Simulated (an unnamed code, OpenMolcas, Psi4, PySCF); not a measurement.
# What PBE and CCSDT cost for PO

PO has 2 atoms, and is taken here with a charge of +1 and with spin multiplicity 1.

Neighbour distances: P–O 1.47 Å. Single points, run with the unnamed code.

| Method | Basis | Energy (hartree) | Correlation energy (hartree) | HOMO–LUMO gap (eV) | Wall time | Hardware | Notes |
| --- | --- | --- | --- | --- | --- | --- | --- |
| PBE | cc-pVTZ (64 functions) | −416.04189 | – | 5.42 | 1.2 s | 1 thread, Arm Neoverse V2 |  |
| revPBE | cc-pVTZ (64 functions) | −416.18936 | – | 5.43 | 1.1 s | 1 thread, Arm Neoverse V2 |  |
| r²SCAN | cc-pVTZ (64 functions) | −416.20327 | – | 5.90 | 2.3 s | 1 thread, Arm Neoverse V2 |  |
| HF | cc-pVTZ (64 functions) | −415.31135 | – | 15.22 | 0.46 s | 1 thread, Arm Neoverse V2 |  |
| B3LYP | cc-pVTZ (64 functions) | −416.28588 | – | 7.52 | 1.2 s | 1 thread, Arm Neoverse V2 |  |
| PBE0 | cc-pVTZ (64 functions) | −416.05323 | – | 8.04 | 1.2 s | 1 thread, Arm Neoverse V2 |  |
| ωB97M-V | cc-pVTZ (64 functions) | −416.24097 | – | 12.77 | 8.4 s | 1 thread, Arm Neoverse V2 |  |
| PBE-QIDH | cc-pVTZ (64 functions) | −415.95995 | – | – | 2.2 s | 1 thread, Arm Neoverse V2 | 6 frozen orbitals |
| MP2 | cc-pVTZ (64 functions) | −415.68067 | −0.36932 | – | 0.54 s | 1 thread, Arm Neoverse V2 | 6 frozen orbitals |
| RPA@PBE | cc-pVTZ (64 functions) | −415.84804 | −0.56355 | – | 1.9 s | 1 thread, Arm Neoverse V2 | 6 frozen orbitals |
| CCSD(T) | cc-pVTZ (64 functions) | −415.69875 | −0.38740 | – | 1.1 s | 1 thread, Arm Neoverse V2 | 6 frozen orbitals |
| CCSDT | STO-3G (14 functions) | −410.67562 | −0.17979 | – | 0.27 s | 1 thread, Intel Xeon Platinum 8488C (Sapphire Rapids) | 6 frozen orbitals |
| CCSDT(Q) | STO-3G (14 functions) | −410.67467 | −0.17884 | – | 0.38 s | 1 thread, Intel Xeon Platinum 8488C (Sapphire Rapids) | 6 frozen orbitals |
| CCSDTQ | STO-3G (14 functions) | −410.67486 | −0.17903 | – | 2.2 s | 1 thread, Intel Xeon Platinum 8488C (Sapphire Rapids) | 6 frozen orbitals |
| full CI | STO-3G (14 functions) | −410.67563 | – | – | 0.16 s | 1 thread, Intel Xeon Platinum 8488C (Sapphire Rapids) | 6 frozen orbitals |

With matching settings and hardware, ωB97M-V/cc-pVTZ took about 7.3 times as long as PBE/cc-pVTZ, and RPA@PBE/cc-pVTZ about 1.6 times. No ratio to PBE/cc-pVTZ is drawn for some of the others, because of different hardware or settings, searches for a lower state or a very short run. MP2/cc-pVTZ gives 95 % of the correlation energy of CCSD(T)/cc-pVTZ.

The geometry is the same as above. Single points, run with Psi4 1.11. Settings: cc-pVTZ (64 functions).

| Method | Energy (hartree) | Correlation energy (hartree) | HOMO–LUMO gap (eV) | Hardware | Notes |
| --- | --- | --- | --- | --- | --- |
| PBE | −416.04189 | – | 5.42 | 1 thread, Intel Xeon 6975P-C (Granite Rapids) |  |
| r²SCAN | −416.20326 | – | 5.90 | 1 thread, Intel Xeon 6975P-C (Granite Rapids) | also forces |
| HF | −415.31135 | – | 15.22 | 1 thread, Intel Xeon 6975P-C (Granite Rapids) | also forces |
| B3LYP | −416.28588 | – | 7.52 | 1 thread, Intel Xeon 6975P-C (Granite Rapids) | also forces |
| DSD-PBEP86 | −415.88255 | – | – | 1 thread, Intel Xeon at 2.5 GHz (Skylake/Cascade Lake) | 6 frozen orbitals; density fitting for correlation |
| MP2 | −415.68067 | −0.36932 | – | 1 thread, Intel Xeon 6975P-C (Granite Rapids) | 6 frozen orbitals |
| MP3 | −415.66400 | −0.35265 | – | 1 thread, Intel Xeon at 2.5 GHz (Skylake/Cascade Lake) | 6 frozen orbitals |
| CCSD(T) | −415.69875 | −0.38740 | – | 1 thread, Intel Xeon 6975P-C (Granite Rapids) | 6 frozen orbitals |

MP2 gives 95 % of the correlation energy of CCSD(T).

The geometry is the same as above. Single points, run with PySCF 2.14.0. Settings: cc-pVTZ (64 functions). Hardware for each run: 1 thread of an Arm Neoverse V2.

| Method | Energy (hartree) | Correlation energy (hartree) | HOMO–LUMO gap (eV) | Notes |
| --- | --- | --- | --- | --- |
| PBE | −416.04189 | – | 5.42 |  |
| r²SCAN | −416.20327 | – | 5.90 |  |
| B3LYP | −416.28588 | – | 7.52 |  |
| B2PLYP | −416.11483 | – | – | 6 frozen orbitals |
| CCSD(T) | −415.69875 | −0.38740 | – | 6 frozen orbitals |
| CCSDT | −415.69882 | −0.38747 | – | 6 frozen orbitals |

The geometry is the same as above. Single points, computed with OpenMolcas 26.06. Settings: cc-pVTZ (64 functions). Each run used 1 thread of an Arm Neoverse V2.

| Method | Energy (hartree) | Correlation energy (hartree) | HOMO–LUMO gap (eV) | Notes |
| --- | --- | --- | --- | --- |
| PBE | −416.04189 | – | 5.42 |  |
| r²SCAN | −416.20327 | – | 5.90 |  |
| HF | −415.31135 | – | 15.22 |  |
| PBE0 | −416.05323 | – | 8.04 |  |
| B2PLYP | −416.11483 | – | – | 6 frozen orbitals |
| MP2 | −415.68067 | −0.36932 | – | 6 frozen orbitals |
| CCSD(T) | −415.69875 | −0.38740 | – | 6 frozen orbitals |

MP2 gives 95 % of the correlation energy of CCSD(T).

The CCSDT/cc-pVTZ run was launched with `OMP_NUM_THREADS=1 python calc.py`.

Times are wall-clock times, each measured once on a shared host, where other jobs can slow it. The times of the unnamed code are those of a development build of December 2026. Unless noted, its times include a search for a lower state from other starts. The results hold for the settings shown, and need not be converged.
